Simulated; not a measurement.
# C3H7NOS: results and run times by method

C3H7NOS (SMILES CC(O)C(N)=S) has 13 atoms, and is taken here as neutral and with spin multiplicity 1. A run at the CCSD(T)/def2-TZVPP level (295 basis functions) needed 4.9 s, on one NVIDIA H100 GPU and 2 threads of an AMD EPYC 7R13 (Zen 3).

Neighbour distances include: C–S 1.64 Å, C–O 1.42 Å, C–N 1.33 Å, C–C 1.52 Å. Single points, computed with an electronic-structure code. Each one ran with one NVIDIA H100 GPU and 2 threads of an AMD EPYC 7R13 (Zen 3).

| Method | Basis | Energy (hartree) | Correlation energy (hartree) | HOMO–LUMO gap (eV) | Dipole (D) | Wall time | Notes |
| --- | --- | --- | --- | --- | --- | --- | --- |
| PBE-D4 | def2-TZVPP (295 functions) | −646.36168 | – | 3.15 | 3.48 | 2.6 s | also forces |
| r²SCAN-D4 | def2-TZVPP (295 functions) | −646.66071 | – | 3.53 | 3.60 | 3.1 s | also forces |
| PBE0-D4 | def2-TZVPP (295 functions) | −646.40723 | – | 5.27 | – | 2.1 s |  |
| ωB97M-V | def2-TZVPP (295 functions) | −646.70083 | – | 9.59 | 3.53 | 4.4 s | also forces |
| ωB97X-V | def2-TZVPP (295 functions) | −646.68413 | – | 9.79 | – | 3.1 s |  |
| B2PLYP | def2-TZVPP (295 functions) | −646.49437 | – | – | – | 2.4 s | 10 frozen orbitals |
| MP2 | def2-QZVPP (565 functions) | −645.86762 | −1.20801 | – | – | 3.8 s | 10 frozen orbitals |
| CCSD(T) | def2-TZVPP (295 functions) | −645.85575 | −1.21868 | – | – | 4.9 s | 10 frozen orbitals |

No ratio to PBE-D4/def2-TZVPP is drawn for the higher levels, because of different settings or a GPU on a shared host.

The CCSD(T)/def2-TZVPP run was launched with `dft run in.yaml --threads 2 --pin off --events-out ev --progress --plain --max-ram 22528MiB --backend cuda --devices 0, --max-vram 18GiB`.

Each time is the wall time of a single run on a shared host, where other jobs can slow it. Other jobs may have used the GPU too. The times of the program are those of a development build of December 2026. Unless noted, its times include a search for a lower state from other starts. The results hold for the settings shown, and need not be converged.
